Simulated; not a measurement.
# Li2MgGeSe4 at 3 levels of theory: results, times and hardware

The system is a crystal of composition Li2MgGeSe4. A run at the r²SCAN level (8 atoms, 6×6×6 k mesh) took 34 s, on 2 threads of an Arm Neoverse V1. Every run below took under five minutes.

Cell: 8 atoms, space group I-42m, edges of 7.113 Å, angles of 132.4°, 132.4° and 69.5°, 24.04 Å³ per atom. Single points with forces and stress, run with an electronic-structure code. Settings: a 6×6×6 k mesh; no spin polarisation. Each one ran with 2 threads of an Arm Neoverse V1.
- PBE (plane waves to 420 eV with PAW; also bands on a path): 20 s; gap 1.76 eV, pressure 1.3 GPa, largest force 0.258 eV/Å
- r²SCAN (plane waves to 500 eV with PAW): 34 s; gap 2.19 eV, pressure 0.0 GPa, largest force 0.000 eV/Å

No ratio is drawn from the two times, since the runs differ in settings.

Starting cell: 8 atoms, space group I-42m, edges of 7.060 Å, angles of 132.2°, 132.2° and 69.9°, 23.68 Å³ per atom. Relaxation of cell and atoms, run with an electronic-structure code. Further output: fields on a grid. Settings: plane waves to 500 eV with PAW; a 6×6×6 k mesh; no spin polarisation. r²SCAN+rVV10 took 1.8 min on 2 threads of an AMD EPYC 7R13 (Zen 3). Result: relaxed volume 23.67 Å³/atom, gap 2.20 eV.

The r²SCAN run was launched with `dft run input.yaml --threads 2 --pin off --max-ram 3686MiB --backend cpu --events-out ev --progress --plain --runs-dir out`.

Each time is the wall time of a single run on a shared host, where other jobs can slow it. The times of the program are those of a development build of December 2026. Gaps are read on the k mesh, which can miss the band edges. Results belong to these settings; their convergence is not shown here.
